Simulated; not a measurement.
C2H5AlO2: results and run times by method

C2H5AlO2 has 10 atoms, and is taken here as neutral and with spin multiplicity 1. A run at the CCSD(T)/def2-TZVPP level (236 basis functions) finished in 1.8 min, on 4 threads of an Arm Neoverse V1. Every run below took under five minutes.

Neighbour distances include: Al–O 1.90 to 1.91 Å, Al–C 2.24 Å, C–O 1.27 Å, C–C 1.48 Å. Single points, computed with an electronic-structure code. Each run used 4 threads of an Arm Neoverse V1.

Method     Basis                       Energy (hartree)  Correlation energy (hartree)  HOMO–LUMO gap (eV)  Dipole (D)  Wall time  Notes
PBE-D4     def2-TZVPP (236 functions)  −471.89082        –                             5.11                2.84        2.1 s      also forces
r²SCAN-D4  def2-TZVPP (236 functions)  −472.14389        –                             5.66                2.98        4.8 s      also forces
PBE0-D4    def2-TZVPP (236 functions)  −471.92092        –                             7.47                –           2.5 s
ωB97M-V    def2-TZVPP (236 functions)  −472.19122        –                             11.93               3.03        10 s       also forces
ωB97X-V    def2-TZVPP (236 functions)  −472.17599        –                             12.30               –           7.0 s
B2PLYP     def2-TZVPP (236 functions)  −472.00460        –                             –                   –           4.5 s      9 frozen orbitals
MP2        def2-QZVPP (448 functions)  −471.44254        −0.93430                      –                   –           18 s       9 frozen orbitals
CCSD(T)    def2-TZVPP (236 functions)  −471.42325        −0.93316                      –                   –           1.8 min    9 frozen orbitals

At the same numerical settings on the same kind of machine, r²SCAN-D4/def2-TZVPP took about 2.3 times as long as PBE-D4/def2-TZVPP, and ωB97M-V/def2-TZVPP about 4.8 times. No ratio to PBE-D4/def2-TZVPP is drawn for the other higher levels, since the runs differ in settings.

The CCSD(T)/def2-TZVPP run was launched with:
    dft run in.yaml --threads 4 --pin off --events-out ev --progress --plain --max-ram 10444MiB

Times are wall-clock times, each measured once on a shared host, where other jobs can slow it. The times of the program are those of a development build of December 2026. Unless noted, its times include a search for a lower state from other starts. Results belong to these settings; their convergence is not shown here.
